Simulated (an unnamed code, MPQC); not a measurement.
What BHLYP and PBE0 cost for CH2OS

CH2OS has 5 atoms, and is taken here with a charge of +1 and with spin multiplicity 2. A run at the PBE0/def2-TZVPD level (141 basis functions) needed 52 s in the unnamed code, on 1 thread of an AMD EPYC (Zen 3). Every run below took under a minute.

Neighbour distances: C–S 1.79 Å, C–O 1.20 Å, S–H 1.35 Å, C–H 1.12 Å. Single point, computed with the unnamed code. Settings: def2-TZVPD (141 functions); unrestricted. PBE0 took 52 s on 1 thread of an AMD EPYC (Zen 3). Result: energy −512.12794 hartree.

Another geometry was used too. Neighbour distances: C–S 1.77 Å, C–O 1.19 Å, S–H 1.33 Å, C–H 1.10 Å. Single point, computed with MPQC 2.3.1. Settings: 6-31G* (50 functions); unrestricted; started from an earlier run. BHLYP took 28 s on 1 thread of an Intel Xeon at 2.5 GHz (Skylake/Cascade Lake). Result: energy −512.23726 hartree.

The PBE0/def2-TZVPD run was launched with:
    dft run input.yaml --threads 1 --pin off --max-ram 2610MiB --events-out events.jsonl --progress --plain --runs-dir runs

Times are wall-clock times, each measured once on a host shared with other jobs, which makes it rough. The times of the unnamed code are those of a development build of December 2026. Unless noted, its times include a search for a lower state from other starts. The results hold for the settings shown, and need not be converged.
